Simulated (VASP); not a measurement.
# What PBEsol and r²SCAN cost for Na2RuAgF6

The system is a crystal of composition Na2RuAgF6. A run at the r²SCAN level (10 atoms, 4×4×4 k mesh) needed 15 min in VASP, with 1 MPI rank on an AMD EPYC (Zen 5).

Starting cell: 10 atoms, space group Fm-3m, edges of 6.157 Å, angles of 60°, 16.51 Å³ per atom. Relaxation of cell and atoms, run with VASP 6.6.1. Further output: populations. Settings: plane waves to 600 eV with PAW (Ag, F, Na_pv, Ru_pv); a 5×5×5 k mesh; spin-polarised. PBEsol took 14 min with 1 MPI rank on an AMD EPYC (Zen 5). Result: relaxed volume 15.55 Å³/atom, no gap, net moment 1.00 μB.

Another cell: 10 atoms, space group Fm-3m, edges of 6.069 Å, angles of 60°, 15.80 Å³ per atom. Single point with forces, stress, populations and fields on a grid, computed with VASP 6.6.1. Settings: plane waves to 660 eV with PAW (Ag, F, Na_pv, Ru_pv); a 4×4×4 k mesh; spin-polarised. r²SCAN took 15 min with 1 MPI rank on an AMD EPYC (Zen 5). Result: no gap, pressure 0.0 GPa, largest force 0.104 eV/Å, net moment 1.00 μB.

The time of r²SCAN includes a first step with PBE, which took 3.7 min.

Each step of the r²SCAN run was launched with `mpirun -np 1 vasp_std > vasp.out`.

Each time is the wall time of a single run on a shared host, where other jobs can slow it. The results hold for the settings shown, and need not be converged.
